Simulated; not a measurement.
# B32P31I: results and run times by method

The system is a supercell of composition B32P31I with a charge of +1 per cell. A run at the HSE06 level (64 atoms, 1×1×1 shifted k mesh) finished in 16 s, on one NVIDIA GB200 GPU and 8 threads of an Arm Neoverse V2. Every run below took under a minute.

Cell: 64 atoms, edges of 9.040 Å, angles of 90°, 11.54 Å³ per atom. Single points with forces, populations and analysis of states, computed with an electronic-structure code. Settings: a 1×1×1 shifted k mesh; spin-polarised; symmetry off. Each run used one NVIDIA GB200 GPU and 8 threads of an Arm Neoverse V2.
- r²SCAN (plane waves to 500 eV with PAW): 4.5 s; gap 0.32 eV, largest force 0.093 eV/Å, net moment 1.00 μB
- HSE06 (plane waves to 420 eV with PAW): 16 s; largest force 0.110 eV/Å

No cost ratio is given, since the runs differ in settings. At one k point in this cell, the results of HSE06 may be off.

The HSE06 run was launched with `dft run in.yaml --threads 8 --pin off --max-ram 118750MiB --runs-dir r --events-out ev --progress --plain --backend cuda --devices 0, --max-vram 170GiB`.

Each time is the wall time of a single run on a shared host, where other jobs can slow it. Other jobs may have used the GPU too. The program was a development build of December 2026, and later builds may differ in speed. With spin, its times can include a search for a lower state. Gaps lie between the cell's highest filled and lowest empty level on the k mesh. The results hold for the settings shown, and need not be converged.
